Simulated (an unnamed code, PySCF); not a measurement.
# Timings for C3H7BOS: r²SCAN, CCSD(T) and more

C3H7BOS (SMILES CB1OCCS1) has 13 atoms, and is taken here as neutral and with spin multiplicity 1. A run at the CCSD(T)/def2-SVP level (123 basis functions) took 20 s in the unnamed code, on 2 threads of an Intel Xeon at 2.7 GHz.

Neighbour distances include: C–S 1.84 Å, B–S 1.83 Å, C–O 1.43 Å, B–O 1.37 Å. Single points, run with the unnamed code. Hardware for each run: 2 threads of an Intel Xeon at 2.7 GHz.
- MP2 (def2-TZVPP, 295 functions; 10 frozen orbitals): 13 s; energy −615.95646 hartree, correlation energy −1.01547 hartree
- CCSD(T) (def2-SVP, 123 functions; 10 frozen orbitals): 20 s; energy −615.45582 hartree, correlation energy −0.89834 hartree

No ratio is drawn from the two times, since the runs differ in settings.

Another geometry was used too. Neighbour distances include: C–S 1.83 Å, B–S 1.82 Å, C–O 1.41 Å, B–O 1.34 Å. NMR calculation with field gradients, run with PySCF 2.14.0 (with in-house routines). Settings: pcSseg-1 (144 functions); density fitting; PBE0. Result: mean C shielding 150.2 ppm, mean H shielding 29.24 ppm, HOMO–LUMO gap 7.60 eV.

Neighbour distances include: C–S 1.83 Å, B–S 1.82 Å, C–O 1.41 Å, B–O 1.34 Å. Single point, computed with the unnamed code. Settings: def2-SVP (123 functions); no search from other starts. r²SCAN-D4 took 3.3 s on 2 threads of an Intel Xeon at 2.7 GHz. Result: energy −616.44537 hartree.

The CCSD(T)/def2-SVP run was launched with `dft run input.yaml --threads 2 --pin off --max-ram 4350MiB --events-out events.jsonl --progress --plain --runs-dir runs`.

Each time is the wall time of a single run on a shared host, where other jobs can slow it. The times of the unnamed code are those of a development build of December 2026. Unless noted, its times include a search for a lower state from other starts. Results belong to these settings; their convergence is not shown here.
